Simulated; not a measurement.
C4CrN4O4: results and run times by method

C4CrN4O4 has 13 atoms, and is taken here with a charge of −2 and with spin multiplicity 5, which need not be its ground state. A run at the MP2/def2-SVPD level (286 basis functions) needed 30 s, on 4 threads of an AMD EPYC 7R43 (Zen 3), building on an earlier run. Every run below took under a minute.

Neighbour distances: Cr–N 2.01 Å, C–O 1.22 Å, C–N 1.20 Å. Single points, computed with an electronic-structure code. Settings: unrestricted; no search from other starts; started from an earlier run. Hardware for each run: 4 threads of an AMD EPYC 7R43 (Zen 3).

Method     Basis                       Energy (hartree)  Correlation energy (hartree)  Wall time  Notes
PBE-D4     def2-SVPD (286 functions)   −1715.55519       –                             13 s
r²SCAN-D4  def2-TZVPD (504 functions)  −1717.00195       –                             37 s
HF         STO-3G (78 functions)       −1692.17720       –                             2.8 s
PBE0-D4    def2-SVPD (286 functions)   −1715.52883       –                             28 s
MP2        def2-SVPD (286 functions)   −1713.88755       −2.21655                      30 s       17 frozen orbitals

No ratio to PBE-D4/def2-SVPD is drawn for r²SCAN-D4/def2-TZVPD, PBE0-D4/def2-SVPD or MP2/def2-SVPD, because of different settings or a start from an earlier run. The highest filled level lies above zero in at least one run, where the extra charge is then held only by the finite basis.

The MP2/def2-SVPD run was launched with:
    dft run in.yaml --threads 4 --pin off --events-out ev --progress --plain --max-ram 9574MiB

Times are wall-clock times, each measured once on a shared host, where other jobs can slow it. The times of the program are those of a development build of December 2026. Results belong to these settings; their convergence is not shown here.
